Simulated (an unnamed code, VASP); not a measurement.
# Ga13Al3As16 at 2 levels of theory: results, times and hardware

The system is a periodic cell of composition Ga13Al3As16. A run at the r²SCAN level (64 atoms, 1×1×1 shifted k mesh) took 9.0 s in the unnamed code, on one NVIDIA H100 GPU and 4 threads of an AMD EPYC 7R13 (Zen 3).

Cell: 64 atoms, edges of 11.325 Å, angles of 90°, 22.69 Å³ per atom. Single point with forces, populations, fields on a grid and analysis of states, run with the unnamed code. Settings: plane waves to 500 eV with PAW; a 1×1×1 shifted k mesh; no spin polarisation; symmetry off. r²SCAN took 9.0 s on one NVIDIA H100 GPU and 4 threads of an AMD EPYC 7R13 (Zen 3). Result: gap 1.91 eV, largest force 0.055 eV/Å.

The cell is the same as above. Single point with forces and stress, computed with VASP 6.6.1. Settings: plane waves to 500 eV with PAW (Al, As, Ga_d); a 1×1×1 shifted k mesh; no spin polarisation; symmetry off; PBEsol with 1 MPI rank on an Intel Xeon Platinum 8175M (Skylake). Result: gap 1.42 eV, pressure 0.2 GPa, largest force 0.027 eV/Å.

The r²SCAN run was launched with `dft run in.yaml --threads 4 --pin off --max-ram 42750MiB --runs-dir r --events-out ev --progress --plain --backend cuda --devices 0, --max-vram 37GiB`.

Each time is the wall time of a single run on a shared host, where other jobs can slow it. Other jobs may have used the GPU too. The unnamed code was a development build of December 2026, and later builds may differ in speed. Gaps are read on the k mesh, which can miss the band edges. The results hold for the settings shown, and need not be converged.
